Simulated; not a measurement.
# What PBE and RPA@PBE cost for K4F4

K4F4 has 8 atoms, and is taken here with a charge of +1 and with spin multiplicity 2. A run at the RPA@PBE/def2-TZVP level (256 basis functions) finished in 28 s, on 4 threads of an Arm Neoverse V2, building on an earlier run.

Neighbour distances: K–K 4.78 Å, K–F 2.41 Å. Single points, computed with an electronic-structure code. Settings: unrestricted; no search from other starts. Hardware for each run: 4 threads of an Arm Neoverse V2.

| Method | Basis | Energy (hartree) | Correlation energy (hartree) | Wall time | Notes |
| --- | --- | --- | --- | --- | --- |
| PBE-D4 | def2-TZVP (256 functions) | −2798.10908 | – | 32 s | started from an earlier run; also forces |
| revPBE-D4 | def2-TZVP (256 functions) | −2798.81380 | – | 30 s | started from an earlier run |
| r²SCAN-D4 | def2-TZVP (256 functions) | −2799.04102 | – | 82 s | started from an earlier run |
| HF | STO-3G (72 functions) | −2764.44021 | – | 1.8 s |  |
| BHLYP-D4 | def2-TZVP (256 functions) | −2799.18107 | – | 2.1 min | started from an earlier run |
| PBE0-D4 | def2-TZVP (256 functions) | −2798.25163 | – | 1.8 min | started from an earlier run |
| r²SCANh-D4 | def2-TZVP (256 functions) | −2799.00419 | – | 2.4 min | started from an earlier run |
| MP2 | def2-TZVP (256 functions) | −2796.25189 | −1.64968 | 22 s | 24 frozen orbitals; started from an earlier run |
| RPA@PBE | def2-TZVP (256 functions) | −2797.13909 | −2.70015 | 28 s | 24 frozen orbitals; started from an earlier run |

No ratio to PBE-D4/def2-TZVP is drawn for the higher levels, since the runs differ in settings.

The RPA@PBE/def2-TZVP run was launched with `dft run in.yaml --threads 4 --pin off --events-out ev --progress --plain --max-ram 4787MiB`.

Each time is the wall time of a single run on a host shared with other jobs, which makes it rough. The times of the program are those of a development build of December 2026. Results belong to these settings; their convergence is not shown here.
